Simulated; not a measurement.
# CH6AlSi at 6 levels of theory: results, times and hardware

CH6AlSi has 9 atoms, and is taken here with a charge of −1 and with spin multiplicity 1. A run at the CCSD(T)/def2-TZVPPD level (235 basis functions) needed 67 s, on 2 threads of an Arm Neoverse V2. Every run below took under five minutes.

Neighbour distances include: Al–Si 2.37 Å, Si–C 2.06 Å, Al–C 2.37 Å, Si–H 1.54 Å. Single points, computed with an electronic-structure code. Settings: def2-TZVPPD (235 functions). Each run used 2 threads of an Arm Neoverse V2.

| Method | Energy (hartree) | Correlation energy (hartree) | HOMO–LUMO gap (eV) | Wall time | Notes |
| --- | --- | --- | --- | --- | --- |
| PBE-D4 | −573.31361 | – | – | 2.7 s |  |
| r²SCAN-D4 | −573.57420 | – | – | 5.5 s |  |
| B3LYP-D4 | −573.71884 | – | – | 3.7 s |  |
| PBE0-D4 | −573.37098 | – | 3.97 | 3.4 s |  |
| ωB97M-V | −573.57714 | – | – | 13 s |  |
| CCSD(T) | −572.67649 | −0.48579 | – | 67 s | 11 frozen orbitals |

On like hardware and at like settings, r²SCAN-D4 took about 2.0 times as long as PBE-D4, ωB97M-V about 4.8 times and CCSD(T) about 25 times.

The CCSD(T) run was launched with `dft run in.yaml --threads 2 --pin off --events-out ev --progress --plain --max-ram 4352MiB`.

Times are wall-clock times, each measured once on a shared host, where other jobs can slow it. The times of the program are those of a development build of December 2026. Unless noted, its times include a search for a lower state from other starts. The results hold for the settings shown, and need not be converged.
